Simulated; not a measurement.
Timings for Ag2Cl2: PBE, RPA@PBE and more

Ag2Cl2 has 4 atoms, and is taken here as neutral and with spin multiplicity 3, which need not be its ground state. A run at the RPA@PBE/def2-TZVP level (154 basis functions) needed 7.5 s, on 4 threads of an Arm Neoverse V1, building on an earlier run. Every run below took under a minute.

Neighbour distances: Ag–Ag 3.31 Å, Ag–Cl 2.49 Å. Single points, run with an electronic-structure code. Settings: def2-TZVP (154 functions); unrestricted; no search from other starts; core potential; started from an earlier run. Each one ran with 4 threads of an Arm Neoverse V1.

Method     Energy (hartree)  Correlation energy (hartree)  Wall time  Notes
BLYP-D4    −1214.37865       –                             3.9 s
PBE-D4     −1214.08959       –                             3.8 s
B97M-V     −1214.17431       –                             15 s
r²SCAN-D4  −1214.47091       –                             12 s
HF         −1211.26352       –                             3.5 s
B3LYP-D4   −1214.56429       –                             9.5 s
PBE0-D4    −1214.10427       –                             22 s
RPA@PBE    −1213.05692       −1.91234                      7.5 s      10 frozen orbitals

No ratio to PBE-D4 is drawn for the higher levels, because of a start from an earlier run.

The RPA@PBE run was launched with:
    dft run in.yaml --threads 4 --pin off --events-out ev --progress --plain --max-ram 3916MiB

Times are wall-clock times, each measured once on a host shared with other jobs, which makes it rough. The program was a development build of December 2026, and later builds may differ in speed. Results belong to these settings; their convergence is not shown here.
